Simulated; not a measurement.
# C6H18N3Sc at 3 levels of theory: results, times and hardware

C6H18N3Sc has 28 atoms, and is taken here with a charge of −1 and with spin multiplicity 2. A run at the r²SCAN/ANO-RCC-VTZP level (581 basis functions) took 30 s, on one NVIDIA H100 GPU and 4 threads of an AMD EPYC 7R13 (Zen 3). Every run below took under a minute.

Neighbour distances: Sc–N 2.00 Å, Sc–C 3.06 Å, C–N 1.44 Å, C–H 1.10 Å. Single points, run with an electronic-structure code. Settings: unrestricted.

| Method | Basis | Energy (hartree) | Wall time | Hardware | Notes |
| --- | --- | --- | --- | --- | --- |
| RPBE | def2-mTZVP (258 functions) | −1164.55528 | 9.0 s | 4 threads, AMD EPYC 7R13 (Zen 3) |  |
| r²SCAN | ANO-RCC-VTZP (581 functions) | −1168.14684 | 30 s | 1 × NVIDIA H100 + 4 threads, AMD EPYC 7R13 (Zen 3) | also forces |
| PBE0-D4 | 6-31G* (196 functions) | −1163.77489 | 57 s | 4 threads, AMD EPYC 7R13 (Zen 3) | also forces |

No ratio to RPBE/def2-mTZVP is drawn for r²SCAN/ANO-RCC-VTZP or PBE0-D4/6-31G*, since the runs differ in hardware or settings.

The r²SCAN/ANO-RCC-VTZP run was launched with `dft run in.yaml --threads 4 --pin off --events-out ev --progress --plain --max-ram 63488MiB --backend cuda --devices 0, --max-vram 37GiB`.

Times are wall-clock times, each measured once on a host shared with other jobs, which makes it rough. Other jobs may have used the GPU too. The times of the program are those of a development build of December 2026. Unless noted, its times include a search for a lower state from other starts. Results belong to these settings; their convergence is not shown here.
